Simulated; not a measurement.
What PBE and r²SCAN cost for LaB6

The system is a crystal of composition LaB6. A run at the r²SCAN level (7 atoms, 8×8×8 k mesh) took 4.6 s, on 1 thread of an Intel Xeon 6975P-C (Granite Rapids).

Cell: 7 atoms, space group Im-3m, edges of 4.439 Å, angles of 109.5°, 9.62 Å³ per atom. Single points with forces and stress, run with an electronic-structure code. Settings: an 8×8×8 k mesh; no spin polarisation. Each run used 1 thread of an Intel Xeon 6975P-C (Granite Rapids).

Method  Basis        Gap (eV)  Pressure (GPa)  Wall time  Notes
PBE     PAW, 420 eV  none      0.0             32 s       also bands on a path, DOS, Bader charges, populations and fields on a grid
r²SCAN  PAW, 500 eV  none      1.2             4.6 s

No ratio is drawn from the two times, since the runs differ in settings.

The r²SCAN run was launched with:
    dft run input.yaml --threads 1 --pin off --max-ram 2560MiB --backend cpu --events-out ev --progress --plain --runs-dir out

Each time is the wall time of a single run on a shared host, where other jobs can slow it. The times of the program are those of a development build of December 2026. The results hold for the settings shown, and need not be converged.
